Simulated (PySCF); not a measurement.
# The cost of calculations on C6H15NSi

C6H15NSi (SMILES CC(C)C1CN[SiH2]C1) has 23 atoms, and is taken here as neutral and with spin multiplicity 1. An NMR calculation at the PBE0/pcSseg-1 level (218 basis functions) took 95 s in PySCF, on 1 thread of an AMD EPYC.

Neighbour distances include: Si–N 1.73 Å, Si–C 1.89 Å, C–N 1.45 Å, C–C 1.52 to 1.54 Å. NMR calculations, computed with PySCF 2.14.0 (with in-house routines). Settings: pcSseg-1 (218 functions); density fitting. Each run used 1 thread of an AMD EPYC.
- PBE: 2.9 min; mean C shielding 144.5 ppm, mean H shielding 29.42 ppm, HOMO–LUMO gap 5.15 eV
- PBE0 (also field gradients): 95 s; mean C shielding 151.0 ppm, mean H shielding 29.60 ppm, HOMO–LUMO gap 7.37 eV

No ratio is drawn from the two times, since the runs differ in settings.

Each time is the wall time of a single run on a host shared with other jobs, which makes it rough. Results belong to these settings; their convergence is not shown here.
